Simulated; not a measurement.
# What PBE and CCSD(T) cost for C2H5ClOSSi

C2H5ClOSSi (SMILES OC[Si]1(Cl)CS1) has 11 atoms, and is taken here as neutral and with spin multiplicity 1. A run at the CCSD(T)/def2-TZVPP level (289 basis functions) finished in 9.1 min, on 4 threads of an Intel Xeon at 2.5 GHz.

Neighbour distances include: Si–Cl 2.04 Å, Si–S 2.08 Å, C–S 1.88 Å, Si–C 1.83 to 1.87 Å. Single points, computed with an electronic-structure code. Each one ran with 4 threads of an Intel Xeon at 2.5 GHz.

| Method | Basis | Energy (hartree) | Correlation energy (hartree) | HOMO–LUMO gap (eV) | Dipole (D) | Wall time | Notes |
| --- | --- | --- | --- | --- | --- | --- | --- |
| PBE-D4 | def2-TZVPP (289 functions) | −1301.81091 | – | 5.01 | 0.75 | 29 s | also forces |
| r²SCAN-D4 | def2-TZVPP (289 functions) | −1302.32682 | – | 5.54 | 0.85 | 39 s | also forces |
| B3LYP-D4 | def2-TZVPP (289 functions) | −1302.55624 | – | 6.68 | 0.84 | 47 s | also forces |
| PBE0-D4 | def2-TZVPP (289 functions) | −1301.91495 | – | 7.18 | – | 31 s |  |
| ωB97X-V | def2-TZVPP (289 functions) | −1302.26598 | – | 11.71 | – | 57 s |  |
| B2PLYP | def2-TZVPP (289 functions) | −1301.98794 | – | – | – | 40 s | 18 frozen orbitals |
| MP2 | def2-QZVPP (531 functions) | −1300.80198 | −1.14248 | – | – | 1.9 min | 18 frozen orbitals |
| CCSD(T) | def2-TZVPP (289 functions) | −1300.77814 | −1.15826 | – | – | 9.1 min | 18 frozen orbitals |

No ratio to PBE-D4/def2-TZVPP is drawn for the higher levels, because of different settings or possibly different loads on the hosts.

Neighbour distances at the start include: Si–Cl 2.07 Å, Si–S 2.12 Å, C–S 1.91 Å, Si–C 1.85 to 1.90 Å. Geometry optimisations, run with an electronic-structure code.

| Method | Basis | Energy (hartree) | Dipole (D) | Wall time | Hardware |
| --- | --- | --- | --- | --- | --- |
| r²SCAN-D4 | def2-SVP (121 functions) | −1301.74130 | 0.89 | 1.7 min | 1 thread, Arm Neoverse V1 |
| PBE0-D4 | def2-TZVP (234 functions) | −1301.91178 | 0.83 | 4.9 min | 4 threads, Intel Xeon at 2.5 GHz |

No cost ratio is given, since the runs differ in hardware and settings.

The CCSD(T)/def2-TZVPP run was launched with `dft run in.yaml --threads 4 --pin off --events-out ev --progress --plain --max-ram 10444MiB`.

Times are wall-clock times, each measured once on a host shared with other jobs, which makes it rough. The program was a development build of December 2026, and later builds may differ in speed. Unless noted, its times include a search for a lower state from other starts. Results belong to these settings; their convergence is not shown here.
